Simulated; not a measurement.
The cost of calculations on Al2BH5O

Al2BH5O has 9 atoms, and is taken here as neutral and with spin multiplicity 1. A run at the CCSD(T)/def2-TZVPP level (216 basis functions) took 77 s, on 2 threads of an Arm Neoverse V1. Every run below took under five minutes.

Neighbour distances include: Al–Al 2.60 Å, Al–O 1.69 Å, Al–B 2.01 to 2.03 Å, Al–H 1.59 to 1.82 Å. Single points, computed with an electronic-structure code. Settings: def2-TZVPP (216 functions). Each one ran with 2 threads of an Arm Neoverse V1.

Method     Energy (hartree)  Correlation energy (hartree)  HOMO–LUMO gap (eV)  Wall time  Notes
PBE-D4     −587.61820        –                             –                   3.0 s
r²SCAN-D4  −587.90653        –                             –                   6.5 s
B3LYP-D4   −588.07504        –                             –                   4.1 s
PBE0-D4    −587.67018        –                             5.10                4.0 s
ωB97M-V    −587.93076        –                             –                   14 s
CCSD(T)    −586.93626        −0.58875                      –                   77 s       12 frozen orbitals

With matching settings and hardware, r²SCAN-D4 took about 2.2 times as long as PBE-D4, ωB97M-V about 4.6 times and CCSD(T) about 26 times.

The CCSD(T) run was launched with:
    dft run in.yaml --threads 2 --pin off --events-out ev --progress --plain --max-ram 4352MiB

Times are wall-clock times, each measured once on a host shared with other jobs, which makes it rough. The times of the program are those of a development build of December 2026. Unless noted, its times include a search for a lower state from other starts. Results belong to these settings; their convergence is not shown here.
